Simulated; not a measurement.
What PBE and CCSD(T) cost for CHBOSe

CHBOSe (SMILES B=C1O[Se]1) has 5 atoms, and is taken here as neutral and with spin multiplicity 1. A run at the CCSD(T)/def2-TZVPP level (155 basis functions) took 28 s, on 2 threads of an AMD EPYC 7R43 (Zen 3). Every run below took under a minute.

Neighbour distances include: Se–O 1.89 Å, C–Se 1.93 Å, C–O 1.32 Å, B–C 1.36 Å. Single points, computed with an electronic-structure code. Settings: def2-TZVPP (155 functions). Each one ran with 2 threads of an AMD EPYC 7R43 (Zen 3).

Method     Energy (hartree)  Correlation energy (hartree)  HOMO–LUMO gap (eV)  Wall time  Notes
PBE-D4     −2539.72167       –                             –                   1.7 s
r²SCAN-D4  −2540.14725       –                             –                   2.6 s
B3LYP-D4   −2540.28040       –                             –                   1.9 s
PBE0-D4    −2539.78914       –                             3.24                1.9 s
ωB97M-V    −2540.05593       –                             –                   6.0 s
CCSD(T)    −2538.51513       −0.79306                      –                   28 s       12 frozen orbitals

With matching settings and hardware, r²SCAN-D4 took about 1.5 times as long as PBE-D4, ωB97M-V about 3.5 times and CCSD(T) about 16 times.

The CCSD(T) run was launched with:
    dft run in.yaml --threads 2 --pin off --events-out ev --progress --plain --max-ram 4352MiB

Each time is the wall time of a single run on a host shared with other jobs, which makes it rough. The program was a development build of December 2026, and later builds may differ in speed. Unless noted, its times include a search for a lower state from other starts. Results belong to these settings; their convergence is not shown here.
